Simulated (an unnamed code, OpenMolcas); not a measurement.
# Timings for SbNH4: LDA, CCSD(T) and more

SbNH4 (SMILES [NH2][SbH2]) has 6 atoms, and is taken here as neutral and with spin multiplicity 1. A run at the CCSD(T)/def2-TZVPP level (137 basis functions) needed 15 s in the unnamed code, on 2 threads of an Intel Xeon Platinum 8488C (Sapphire Rapids).

Neighbour distances: Sb–N 2.04 Å, Sb–H 1.71 to 1.72 Å, N–H 1.01 Å. Single points, run with the unnamed code. Settings: core potential. Hardware for each run: 2 threads of an Intel Xeon Platinum 8488C (Sapphire Rapids).

| Method | Basis | Energy (hartree) | Correlation energy (hartree) | HOMO–LUMO gap (eV) | Dipole (D) | Wall time | Notes |
| --- | --- | --- | --- | --- | --- | --- | --- |
| LDA | def2-TZVPP (137 functions) | −296.56909 | – | 4.47 | – | 0.65 s |  |
| revPBE-D4 | def2-TZVPP (137 functions) | −297.46016 | – | 4.57 | – | 1.0 s |  |
| B97M-V | def2-TZVPP (137 functions) | −297.41031 | – | 5.06 | – | 3.2 s |  |
| r²SCAN-D4 | def2-TZVPP (137 functions) | −297.48010 | – | 5.14 | 1.06 | 2.0 s | also forces |
| HSE06-D4 | def2-TZVPP (137 functions) | −297.35458 | – | 5.89 | – | 1.3 s |  |
| PBE0-D4 | def2-TZVPP (137 functions) | −297.35986 | – | 6.65 | – | 1.1 s |  |
| r²SCAN0-D4 | def2-TZVPP (137 functions) | −297.44020 | – | 7.02 | – | 1.9 s |  |
| B2PLYP | def2-TZVPP (137 functions) | −297.16235 | – | – | – | 2.8 s | 5 frozen orbitals |
| MP2 | def2-QZVPP (259 functions) | −296.88426 | −0.83429 | – | – | 8.0 s | 5 frozen orbitals |
| RPA@PBE | def2-TZVPP (137 functions) | −296.89096 | −0.87705 | – | – | 2.4 s | 5 frozen orbitals |
| CCSD(T) | def2-TZVPP (137 functions) | −296.65389 | −0.60927 | – | – | 15 s | 5 frozen orbitals |

At the same numerical settings on the same kind of machine, B2PLYP/def2-TZVPP took about 2.8 times as long as revPBE-D4/def2-TZVPP, RPA@PBE/def2-TZVPP about 2.4 times and CCSD(T)/def2-TZVPP about 15 times. No ratio to revPBE-D4/def2-TZVPP is drawn for r²SCAN-D4/def2-TZVPP or MP2/def2-QZVPP, since the runs differ in settings.

Another geometry was used too. Neighbour distances: Sb–N 2.04 Å, Sb–H 1.69 Å, N–H 1.01 Å. Single points with forces, computed with OpenMolcas 26.06. Each one ran with 1 thread of an Intel Xeon Platinum 8488C (Sapphire Rapids).

| Method | Basis | Energy (hartree) | Correlation energy (hartree) | HOMO–LUMO gap (eV) | Dipole (D) | Notes |
| --- | --- | --- | --- | --- | --- | --- |
| BP86 | def2-TZVP (105 functions) | −297.54459 | – | 3.86 | 1.54 | core potential |
| HF | def2-SVP (60 functions) | −295.95093 | – | 11.59 | 1.77 | core potential |
| PBE0 | def2-SVP (60 functions) | −297.26552 | – | 5.86 | 1.55 | core potential |
| MP2 | ANO-R1 (77 functions) | −6535.43895 | −0.63618 | – | – | 19 frozen orbitals; sfX2C |

The CCSD(T)/def2-TZVPP run was launched with `dft run in.yaml --threads 2 --pin off --events-out ev --progress --plain --max-ram 4352MiB`.

Each time is the wall time of a single run on a host shared with other jobs, which makes it rough. The times of the unnamed code are those of a development build of December 2026. Unless noted, its times include a search for a lower state from other starts. The results hold for the settings shown, and need not be converged.
